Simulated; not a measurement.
# AgPBrF3 at 11 levels of theory: results, times and hardware

AgPBrF3 (SMILES F[P+](F)(F)[Ag-][Br]) has 6 atoms, and is taken here as neutral and with spin multiplicity 1. A run at the CCSD(T)/def2-TZVPP level (239 basis functions) needed 7.9 min, on 4 threads of an Arm Neoverse V2. Every run below took under ten minutes.

Neighbour distances: Ag–Br 2.39 Å, Ag–P 2.29 Å, P–F 1.55 Å. Single points, computed with an electronic-structure code. Settings: core potential. Each one ran with 4 threads of an Arm Neoverse V2.

| Method | Basis | Energy (hartree) | Correlation energy (hartree) | HOMO–LUMO gap (eV) | Dipole (D) | Wall time | Notes |
| --- | --- | --- | --- | --- | --- | --- | --- |
| LDA | def2-TZVPP (239 functions) | −3355.43278 | – | 3.48 | – | 1.1 s |  |
| BLYP-D4 | def2-TZVPP (239 functions) | −3362.35743 | – | 3.51 | – | 1.9 s |  |
| B97M-V | def2-TZVPP (239 functions) | −3361.69963 | – | 3.91 | – | 7.5 s |  |
| r²SCAN-D4 | def2-TZVPP (239 functions) | −3362.26799 | – | 3.95 | 5.52 | 4.8 s | also forces |
| HSE06-D4 | def2-TZVPP (239 functions) | −3361.64444 | – | 4.63 | – | 3.9 s |  |
| LC-ωPBE | def2-TZVPP (239 functions) | −3361.77050 | – | 10.06 | – | 2.7 s |  |
| PBE0-D4 | def2-TZVPP (239 functions) | −3361.65929 | – | 5.39 | – | 3.4 s |  |
| PBE-QIDH | def2-TZVPP (239 functions) | −3361.17282 | – | – | – | 6.5 s | 17 frozen orbitals |
| MP2 | def2-QZVPP (418 functions) | −3360.34595 | −2.35114 | – | – | 18 s | 17 frozen orbitals |
| RPA@PBE | def2-TZVPP (239 functions) | −3360.45635 | −2.64208 | – | – | 6.0 s | 17 frozen orbitals |
| CCSD(T) | def2-TZVPP (239 functions) | −3359.80379 | −1.88641 | – | – | 7.9 min | 17 frozen orbitals |

At the same numerical settings on the same kind of machine, PBE-QIDH/def2-TZVPP took about 6.2 times as long as LDA/def2-TZVPP, RPA@PBE/def2-TZVPP about 5.7 times and CCSD(T)/def2-TZVPP about 450 times. No ratio to LDA/def2-TZVPP is drawn for r²SCAN-D4/def2-TZVPP or MP2/def2-QZVPP, since the runs differ in settings.

The CCSD(T)/def2-TZVPP run was launched with `dft run in.yaml --threads 4 --pin off --events-out ev --progress --plain --max-ram 11315MiB`.

Times are wall-clock times, each measured once on a host shared with other jobs, which makes it rough. The times of the program are those of a development build of December 2026. Unless noted, its times include a search for a lower state from other starts. Results belong to these settings; their convergence is not shown here.
